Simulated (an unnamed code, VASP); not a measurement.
# Timings for ZrZnCl6: PBEsol and r²SCAN

The system is a crystal of composition ZrZnCl6. A relaxation of cell and atoms at the r²SCAN+rVV10 level (8 atoms, 6×6×4 k mesh) finished in 68 s in the unnamed code, on 4 threads of an Arm Neoverse V1.

Starting cell: 8 atoms, space group P4/mmm, edges of 4.162, 4.162 and 9.713 Å, angles of 90°, 21.03 Å³ per atom. Relaxation of cell and atoms, computed with the unnamed code. Further output: fields on a grid. Settings: plane waves to 500 eV with PAW; a 6×6×4 k mesh; no spin polarisation. r²SCAN+rVV10 took 68 s on 4 threads of an Arm Neoverse V1. Result: relaxed volume 21.23 Å³/atom, no gap.

The cell is the same as at the start above. Single point with forces, stress and fields on a grid, computed with VASP 6.6.1. Settings: plane waves to 500 eV with PAW (Cl, Zn, Zr_sv); a 4×4×2 k mesh; no spin polarisation; PBEsol. Result: no gap, pressure −0.1 GPa.

The r²SCAN+rVV10 run was launched with `dft run input.yaml --threads 4 --pin off --max-ram 4608MiB --backend cpu --events-out ev --progress --plain --runs-dir out`.

Each time is the wall time of a single run on a shared host, where other jobs can slow it. The unnamed code was a development build of December 2026, and later builds may differ in speed. The results hold for the settings shown, and need not be converged.
